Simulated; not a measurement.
# What PBE and r²SCAN cost for ZrAl4C4

The system is a crystal of composition ZrAl4C4. A run at the r²SCAN level (18 atoms, 11×11×2 k mesh) needed 92 s, on 1 thread of an Arm Neoverse V1.

Cell: 18 atoms, space group P-3m1, edges of 3.356, 3.356 and 22.108 Å, angles of 90°, 90° and 120°, 11.98 Å³ per atom. Single points with forces, stress, populations and field gradients, computed with an electronic-structure code. Settings: an 11×11×2 k mesh; no spin polarisation. Hardware for each run: 1 thread of an Arm Neoverse V1.
- PBE (plane waves to 420 eV with PAW; also fields on a grid): 48 s; no gap, pressure −0.5 GPa, largest force 0.437 eV/Å
- r²SCAN (plane waves to 500 eV with PAW): 92 s; no gap, pressure −2.6 GPa, largest force 0.513 eV/Å

No cost ratio is given, since the runs differ in settings.

The r²SCAN run was launched with `dft run input.yaml --threads 1 --pin off --max-ram 2560MiB --backend cpu --events-out ev --progress --plain --runs-dir out`.

Each time is the wall time of a single run on a shared host, where other jobs can slow it. The times of the program are those of a development build of December 2026. The results hold for the settings shown, and need not be converged.
